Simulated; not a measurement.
# How long does CCSD(T) take for C2H6InS?

C2H6InS (SMILES C[CH2][In][SH]) has 10 atoms, and is taken here as neutral and with spin multiplicity 2. A run at the CCSD(T)/def2-SVP level (102 basis functions) finished in 18 s, on 4 threads of an Arm Neoverse V2.

Neighbour distances include: In–S 2.45 Å, In–C 2.23 Å, C–C 1.51 Å, S–H 1.35 Å. Single points, computed with an electronic-structure code. Settings: unrestricted; core potential. Each run used 4 threads of an Arm Neoverse V2.

| Method | Basis | Energy (hartree) | Correlation energy (hartree) | Dipole (D) | Wall time | Notes |
| --- | --- | --- | --- | --- | --- | --- |
| LDA | def2-TZVPP (238 functions) | −665.74321 | – | – | 2.1 s |  |
| BLYP-D4 | def2-TZVPP (238 functions) | −668.12476 | – | – | 4.4 s |  |
| B97M-V | def2-TZVPP (238 functions) | −668.10029 | – | – | 16 s |  |
| r²SCAN-D4 | def2-TZVPP (238 functions) | −668.19693 | – | 2.86 | 8.5 s | also forces |
| HSE06-D4 | def2-TZVPP (238 functions) | −667.95449 | – | – | 7.0 s |  |
| PBE0-D4 | def2-TZVPP (238 functions) | −667.96855 | – | – | 6.0 s |  |
| r²SCANh-D4 | def2-TZVPP (238 functions) | −668.17840 | – | – | 10 s |  |
| PBE-QIDH | def2-TZVPP (238 functions) | −667.65747 | – | – | 8.5 s | 11 frozen orbitals |
| MP2 | def2-TZVPP (238 functions) | −666.82834 | −0.80247 | – | 7.0 s | 11 frozen orbitals |
| RPA@PBE | def2-TZVPP (238 functions) | −667.26713 | −1.29831 | – | 9.0 s | 11 frozen orbitals |
| CCSD(T) | def2-SVP (102 functions) | −666.35777 | −0.56362 | – | 18 s | 11 frozen orbitals |

No ratio to LDA/def2-TZVPP is drawn for the higher levels, because of different settings or searches for a lower state.

The CCSD(T)/def2-SVP run was launched with `dft run in.yaml --threads 4 --pin off --events-out ev --progress --plain --max-ram 10444MiB`.

Each time is the wall time of a single run on a host shared with other jobs, which makes it rough. The times of the program are those of a development build of December 2026. Unless noted, its times include a search for a lower state from other starts. The results hold for the settings shown, and need not be converged.
